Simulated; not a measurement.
GeNHO: results and run times by method

GeNHO has 4 atoms, and is taken here as neutral and with spin multiplicity 1. A run at the CCSDT(Q)/cc-pVTZ level (117 basis functions) needed 24 s, on one NVIDIA H100 GPU and 2 threads of an AMD EPYC 7R13 (Zen 3).

Neighbour distances: Ge–O 1.89 Å, N–O 1.18 Å, Ge–H 1.59 Å. Single points, run with an electronic-structure code.

Method    Basis                    Energy (hartree)  Correlation energy (hartree)  Wall time  Hardware                                               Notes
PBE       cc-pVTZ (117 functions)  −2207.07954       –                             20 s       1 thread, AMD EPYC 7R13 (Zen 3)                        unrestricted
B97M-V    cc-pVTZ (117 functions)  −2207.09272       –                             74 s       1 thread, AMD EPYC 7R13 (Zen 3)                        unrestricted
r²SCAN    cc-pVTZ (117 functions)  −2207.44576       –                             59 s       1 thread, AMD EPYC 7R13 (Zen 3)                        unrestricted
HF        cc-pVTZ (117 functions)  −2205.20315       –                             24 s       1 thread, AMD EPYC 7R13 (Zen 3)                        unrestricted
B3LYP     cc-pVTZ (117 functions)  −2207.56682       –                             16 s       1 thread, AMD EPYC 7R13 (Zen 3)                        unrestricted
PBE0      cc-pVTZ (117 functions)  −2207.10887       –                             25 s       1 thread, AMD EPYC 7R13 (Zen 3)                        unrestricted
ωB97M-V   cc-pVTZ (117 functions)  −2207.35491       –                             1.7 min    1 thread, AMD EPYC 7R13 (Zen 3)                        unrestricted
B2PLYP    cc-pVTZ (117 functions)  −2207.00971       –                             44 s       1 thread, AMD EPYC 7R13 (Zen 3)                        16 frozen orbitals; unrestricted
MP2       def2-SVP (65 functions)  −2205.29310       −0.58855                      4.3 s      1 thread, Intel Xeon Platinum 8488C (Sapphire Rapids)  no frozen orbitals
RPA@PBE   cc-pVTZ (117 functions)  −2205.97434       −0.86277                      25 s       1 thread, AMD EPYC 7R13 (Zen 3)                        16 frozen orbitals; unrestricted
CCSD(T)   cc-pVTZ (117 functions)  −2205.74773       −0.58470                      40 s       1 thread, AMD EPYC 7R13 (Zen 3)                        16 frozen orbitals
CCSDT(Q)  cc-pVTZ (117 functions)  −2205.75517       −0.59214                      24 s       1 × NVIDIA H100 + 2 threads, AMD EPYC 7R13 (Zen 3)     16 frozen orbitals

No ratio to PBE/cc-pVTZ is drawn for the higher levels, because of different hardware or settings or searches for a lower state. ⟨S²⟩ of the unrestricted determinant reaches 1.12, against 0.00 for a pure spin state. CCSDT(Q)/cc-pVTZ lies 7.44 millihartree below CCSD(T)/cc-pVTZ. The T1 diagnostic reaches 0.095, so coupled cluster is less dependable here than usual.

The CCSDT(Q)/cc-pVTZ run was launched with:
    dft run in.yaml --threads 2 --pin off --events-out ev --progress --plain --max-ram 24576MiB --backend cuda --devices 0, --max-vram 18GiB

Times are wall-clock times, each measured once on a shared host, where other jobs can slow it. Other jobs may have used the GPU too. The times of the program are those of a development build of December 2026. Unless noted, its times include a search for a lower state from other starts. Results belong to these settings; their convergence is not shown here.
